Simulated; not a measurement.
C8H14F4O2S: results and run times by method

C8H14F4O2S (SMILES CCC(CC(F)(F)C(C)(F)F)S(C)(=O)=O) has 29 atoms, and is taken here as neutral and with spin multiplicity 3, which need not be its ground state. A run at the PBE0-D4/def2-SVP level (284 basis functions) finished in 63 s, on 4 threads of an Arm Neoverse V2. Every run below took under five minutes.

Neighbour distances include: S–O 1.47 Å, C–S 1.79 to 1.86 Å, C–F 1.37 Å, C–C 1.50 to 1.54 Å. Single points, run with an electronic-structure code. Settings: def2-SVP (284 functions); unrestricted; no search from other starts. Each one ran with 4 threads of an Arm Neoverse V2.

Method   Energy (hartree)  Wall time  Notes
PBE-D4   −1259.14297       51 s       started from an earlier run
PBE0-D4  −1259.19382       63 s

No cost ratio is given, since the runs differ in settings.

The PBE0-D4 run was launched with:
    dft run in.yaml --threads 4 --pin off --events-out ev --progress --plain --max-ram 6963MiB

Times are wall-clock times, each measured once on a shared host, where other jobs can slow it. The times of the program are those of a development build of December 2026. The results hold for the settings shown, and need not be converged.
